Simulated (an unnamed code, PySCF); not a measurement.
C3H5O at 15 levels of theory: results, times and hardware

C3H5O (SMILES [CH2]C(C)=O) has 9 atoms, and is taken here as neutral and with spin multiplicity 2. A run at the CCSD(T)/def2-TZVPP level (194 basis functions) took 1.8 min in the unnamed code, on 4 threads of an Arm Neoverse V2.

Neighbour distances: C–O 1.23 Å, C–C 1.43 to 1.51 Å, C–H 1.08 to 1.09 Å. Single points, computed with the unnamed code. Settings: unrestricted. Each run used 4 threads of an Arm Neoverse V2.

Method     Basis                       Energy (hartree)  Correlation energy (hartree)  Dipole (D)  Wall time  Notes
LDA        def2-TZVPP (194 functions)  −190.92048        –                             –           1.2 s
revPBE-D4  def2-TZVPP (194 functions)  −192.53367        –                             –           2.2 s
B97M-V     def2-TZVPP (194 functions)  −192.55201        –                             –           6.5 s
r²SCAN-D4  def2-TZVPP (194 functions)  −192.46575        –                             2.90        4.2 s      also forces
BHLYP-D4   def2-TZVPP (194 functions)  −192.46685        –                             –           2.1 s
HSE06-D4   def2-TZVPP (194 functions)  −192.33866        –                             –           2.5 s
PBE0-D4    def2-TZVPP (194 functions)  −192.34948        –                             –           2.3 s
B2PLYP     def2-TZVPP (194 functions)  −192.41124        –                             –           3.1 s      4 frozen orbitals
MP2        def2-QZVPP (378 functions)  −192.16328        −0.73401                      –           12 s       4 frozen orbitals
RPA@PBE    def2-TZVPP (194 functions)  −192.52232        −1.15060                      –           5.0 s      4 frozen orbitals
CCSD(T)    def2-TZVPP (194 functions)  −192.17743        −0.75693                      –           1.8 min    4 frozen orbitals

No ratio to LDA/def2-TZVPP is drawn for the higher levels, because of different settings or searches for a lower state.

Another geometry was used too. Neighbour distances: C–O 1.23 Å, C–C 1.44 to 1.51 Å, C–H 1.09 to 1.10 Å. Single points, computed with PySCF 2.14.0 (with in-house routines). Settings: def2-TZVP (154 functions); unrestricted; density fitting. Each run used 1 thread of an Arm Neoverse V1.

Method         Energy (hartree)  Dipole (D)
PBE-D3(BJ)     −192.33589        2.92
r²SCAN-D3(BJ)  −192.46418        3.00
HF             −191.41815        2.99
PBE0-D3(BJ)    −192.34828        3.05

The CCSD(T)/def2-TZVPP run was launched with:
    dft run in.yaml --threads 4 --pin off --events-out ev --progress --plain --max-ram 10444MiB

Times are wall-clock times, each measured once on a shared host, where other jobs can slow it. The times of the unnamed code are those of a development build of December 2026. Unless noted, its times include a search for a lower state from other starts. The results hold for the settings shown, and need not be converged.
